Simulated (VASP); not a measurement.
# MnRh at 2 levels of theory: results, times and hardware

The system is a crystal of composition MnRh. A run at the r²SCAN level (2 atoms, 12×12×12 k mesh) took 2.3 min in VASP, with 1 MPI rank on an Intel Xeon Platinum 8488C (Sapphire Rapids). Every run below took under five minutes.

Cell: 2 atoms, space group Fm-3m, edges of 3.388 Å, angles of 60°, 13.75 Å³ per atom. Single points, computed with VASP 6.6.1. Settings: no spin polarisation.

| Method | Basis | k mesh | Gap (eV) | Pressure (GPa) | Wall time | Hardware | Notes |
| --- | --- | --- | --- | --- | --- | --- | --- |
| PBEsol | PAW (Mn_pv, Rh_pv), 500 eV | 6×6×6 | none | −1.5 | 8.7 s | 1 MPI rank, Intel Xeon 6975P-C (Granite Rapids) | also fields on a grid |
| r²SCAN | PAW (Mn_pv, Rh_pv), 550 eV | 12×12×12 | none | 1.3 | 2.3 min | 1 MPI rank, Intel Xeon Platinum 8488C (Sapphire Rapids) |  |

No cost ratio is given, since the runs differ in hardware and settings. The time of r²SCAN includes a first step with PBE, which took 30 s.

Each step of the r²SCAN run was launched with `mpirun -np 1 vasp_std > vasp.out`.

Each time is the wall time of a single run on a shared host, where other jobs can slow it. The results hold for the settings shown, and need not be converged.
